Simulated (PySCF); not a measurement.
# Timings for C3BN3: RPA@PBE and G₀W₀@PBE0

The system is C3BN3 in a periodic box. A run at the G₀W₀@PBE0 level (7 atoms, 1×1×1 k mesh) needed 59 s in PySCF, on 2 threads of an Intel Xeon at 2.7 GHz, building on an earlier run. Every run below took under a minute.

Cell: 7 atoms, edges of 13.000, 14.000 and 12.000 Å, angles of 90°. Single points, run with PySCF 2.14.0. Settings: Gaussian basis 6-31g* (all-electron); a 1×1×1 k mesh; no spin polarisation; integrals read from an earlier run. Hardware for each run: 2 threads of an Intel Xeon at 2.7 GHz.

| Method | Gap (eV) | Correlation energy (eV/atom) | Wall time | Notes |
| --- | --- | --- | --- | --- |
| RPA@PBE | – | −5.174 | 57 s | 7 frozen bands; time includes a second solve with a finite-size correction |
| G₀W₀@PBE0 | 10.07 | – | 59 s | 7 frozen bands |

No cost ratio is given, because of a start from an earlier run. The 10.07 eV of G₀W₀@PBE0 is a quasiparticle gap; its starting point has 5.80 eV.

The G₀W₀@PBE0 run was launched with `OMP_NUM_THREADS=2 python -u run.py > log`.

Times are wall-clock times, each measured once on a host shared with other jobs, which makes it rough. Gaps lie between the cell's highest filled and lowest empty level on the k mesh. Results belong to these settings; their convergence is not shown here.
